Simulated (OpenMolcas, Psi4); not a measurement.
# How long does CCSD(T) take for CH4AlClO?

CH4AlClO (SMILES C[O][AlH][Cl]) has 8 atoms, and is taken here as neutral and with spin multiplicity 3, which need not be its ground state. A run at the CCSD(T)/6-31G* level (72 basis functions) needed 91 s in Psi4, on 1 thread of an AMD EPYC 7R43 (Zen 3).

Neighbour distances include: Al–Cl 2.10 Å, Al–O 1.67 Å, C–O 1.40 Å, Al–H 1.56 Å. Single points, run with Psi4 1.11. Settings: 6-31G* (72 functions); unrestricted.

| Method | Energy (hartree) | Correlation energy (hartree) | Dipole (D) | Wall time | Hardware | Notes |
| --- | --- | --- | --- | --- | --- | --- |
| HF | −816.29092 | – | 3.33 | 7.2 s | 1 thread, AMD EPYC 7R43 (Zen 3) | also forces |
| B3LYP | −818.23995 | – | 4.97 | 27 s | 1 thread, Intel Xeon 6975P-C (Granite Rapids) |  |
| HSE06 | −817.84884 | – | 5.42 | 62 s | 1 thread, Intel Xeon 6975P-C (Granite Rapids) |  |
| ωB97M-V | −818.07624 | – | 1.07 | 5.4 min | 1 thread, Intel Xeon 6975P-C (Granite Rapids) |  |
| DSD-PBEP86 | −817.29637 | – | – | 24 s | 1 thread, Intel Xeon 6975P-C (Granite Rapids) | 12 frozen orbitals; density fitting for correlation |
| MP2 | −816.76532 | −0.47441 | – | 7.2 s | 1 thread, AMD EPYC 7R43 (Zen 3) | 12 frozen orbitals |
| MP3 | −816.79116 | −0.50024 | – | 7.5 s | 1 thread, Intel Xeon 6975P-C (Granite Rapids) | 12 frozen orbitals |
| CCSD | −816.80439 | −0.51347 | – | 66 s | 1 thread, AMD EPYC 7R43 (Zen 3) | 12 frozen orbitals |
| CCSD(T) | −816.81926 | −0.52834 | – | 91 s | 1 thread, AMD EPYC 7R43 (Zen 3) | 12 frozen orbitals |

With matching settings and hardware, CCSD took about 9.2 times as long as MP2. No ratio to MP2 is drawn for MP3 or CCSD(T), because of different hardware or possibly different loads on the hosts. MP2 gives 90 % of the correlation energy of CCSD(T). The T1 diagnostic reaches 0.084, so coupled cluster is less dependable here than usual.

The geometry is the same as above. Single points, computed with OpenMolcas 26.06. Settings: 6-31G* (72 functions); unrestricted. Each run used 1 thread of an Arm Neoverse V1.

| Method | Energy (hartree) | Dipole (D) |
| --- | --- | --- |
| PBE | −817.74922 | 4.25 |
| TPSS | −818.27347 | 4.58 |
| PBE0 | −817.80463 | 5.53 |

The CCSD(T) run was launched with `python ch4alclo_ase.py`.

Each time is the wall time of a single run on a shared host, where other jobs can slow it. Results belong to these settings; their convergence is not shown here.
